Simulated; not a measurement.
# What BLYP and CCSD(T) cost for AlSiH5S

AlSiH5S (SMILES [SiH3][AlH][SH]) has 8 atoms, and is taken here as neutral and with spin multiplicity 1. A run at the CCSD(T)/def2-TZVPP level (196 basis functions) finished in 26 s, on 2 threads of an Arm Neoverse V2. Every run below took under a minute.

Neighbour distances include: Al–S 2.19 Å, Al–Si 2.45 Å, S–H 1.34 Å, Si–H 1.49 Å. Single points, run with an electronic-structure code. Each run used 2 threads of an Arm Neoverse V2.

| Method | Basis | Energy (hartree) | Correlation energy (hartree) | HOMO–LUMO gap (eV) | Dipole (D) | Wall time | Notes |
| --- | --- | --- | --- | --- | --- | --- | --- |
| BLYP-D4 | def2-TZVPP (196 functions) | −933.17828 | – | 4.18 | – | 1.8 s |  |
| revPBE-D4 | def2-TZVPP (196 functions) | −933.00740 | – | 4.25 | – | 1.8 s |  |
| B97M-V | def2-TZVPP (196 functions) | −932.94806 | – | 4.59 | – | 8.5 s |  |
| r²SCAN-D4 | def2-TZVPP (196 functions) | −933.09507 | – | 4.68 | 0.92 | 4.2 s | also forces |
| BHLYP-D4 | def2-TZVPP (196 functions) | −933.18506 | – | 7.83 | – | 2.3 s |  |
| HSE06-D4 | def2-TZVPP (196 functions) | −932.78209 | – | 5.27 | – | 2.6 s |  |
| PBE0-D4 | def2-TZVPP (196 functions) | −932.80305 | – | 6.03 | – | 2.2 s |  |
| PBE-QIDH | def2-TZVPP (196 functions) | −932.53771 | – | – | – | 3.9 s | 15 frozen orbitals |
| MP2 | def2-TZVP (141 functions) | −931.72197 | −0.36470 | – | – | 9.5 s | 15 frozen orbitals; also forces |
| RPA@PBE | def2-TZVPP (196 functions) | −932.05558 | −0.74241 | – | – | 3.3 s | 15 frozen orbitals |
| CCSD(T) | def2-TZVPP (196 functions) | −931.81649 | −0.45794 | – | – | 26 s | 15 frozen orbitals |

On like hardware and at like settings, PBE-QIDH/def2-TZVPP took about 2.2 times as long as BLYP-D4/def2-TZVPP, RPA@PBE/def2-TZVPP about 1.9 times and CCSD(T)/def2-TZVPP about 15 times. No ratio to BLYP-D4/def2-TZVPP is drawn for r²SCAN-D4/def2-TZVPP or MP2/def2-TZVP, since the runs differ in settings.

The CCSD(T)/def2-TZVPP run was launched with `dft run in.yaml --threads 2 --pin off --events-out ev --progress --plain --max-ram 4352MiB`.

Each time is the wall time of a single run on a shared host, where other jobs can slow it. The program was a development build of December 2026, and later builds may differ in speed. Unless noted, its times include a search for a lower state from other starts. Results belong to these settings; their convergence is not shown here.
